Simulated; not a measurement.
# Timings for InBSiH6O: HF and r²SCAN

InBSiH6O has 10 atoms, and is taken here as neutral and with spin multiplicity 1. A run at the r²SCAN-D4/def2-SVP level (102 basis functions) took 1.2 s, on 2 threads of an Intel Xeon Platinum 8488C (Sapphire Rapids).

Neighbour distances include: In–O 2.23 Å, Si–O 1.61 Å, B–O 1.56 Å, Si–H 1.47 to 1.48 Å. Single points, run with an electronic-structure code. Hardware for each run: 2 threads of an Intel Xeon Platinum 8488C (Sapphire Rapids).

| Method | Basis | Energy (hartree) | HOMO–LUMO gap (eV) | Wall time | Notes |
| --- | --- | --- | --- | --- | --- |
| r²SCAN-D4 | def2-SVP (102 functions) | −583.18907 | 3.77 | 1.2 s | no search from other starts; core potential |
| HF | STO-3G (52 functions) | −6070.24015 | – | 0.50 s |  |

No cost ratio is given, since the runs differ in settings.

The r²SCAN-D4/def2-SVP run was launched with `dft run input.yaml --threads 2 --pin off --max-ram 4350MiB --events-out events.jsonl --progress --plain --runs-dir runs`.

Each time is the wall time of a single run on a shared host, where other jobs can slow it. The program was a development build of December 2026, and later builds may differ in speed. Unless noted, its times include a search for a lower state from other starts. Results belong to these settings; their convergence is not shown here.
